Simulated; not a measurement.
# How long does CCSD(T) take for C2H6Fe?

C2H6Fe has 9 atoms, and is taken here with a charge of +1 and with spin multiplicity 6, which need not be its ground state. A run at the CCSD(T)/def2-TZVP level (143 basis functions) needed 3.5 min, on 2 threads of an Arm Neoverse V1, building on an earlier run. Every run below took under five minutes.

Neighbour distances: Fe–C 2.03 Å, C–H 1.10 Å. Single points, computed with an electronic-structure code. Settings: def2-TZVP (143 functions); unrestricted; no search from other starts; started from an earlier run. Each run used 2 threads of an Arm Neoverse V1.
- PBE-D4: 11 s; energy −1342.86464 hartree
- r²SCAN-D4: 44 s; energy −1343.14850 hartree
- PBE0-D4: 24 s; energy −1342.89178 hartree
- CCSD(T) (7 frozen orbitals): 3.5 min; energy −1342.18224 hartree, correlation energy −0.81294 hartree

No ratio to PBE-D4 is drawn for r²SCAN-D4, PBE0-D4 or CCSD(T), because of different settings or a start from an earlier run. The T1 diagnostic reaches 0.059, so coupled cluster is less dependable here than usual.

The CCSD(T) run was launched with `dft run in.yaml --threads 2 --pin off --events-out ev --progress --plain --max-ram 4352MiB`.

Each time is the wall time of a single run on a host shared with other jobs, which makes it rough. The program was a development build of December 2026, and later builds may differ in speed. The results hold for the settings shown, and need not be converged.
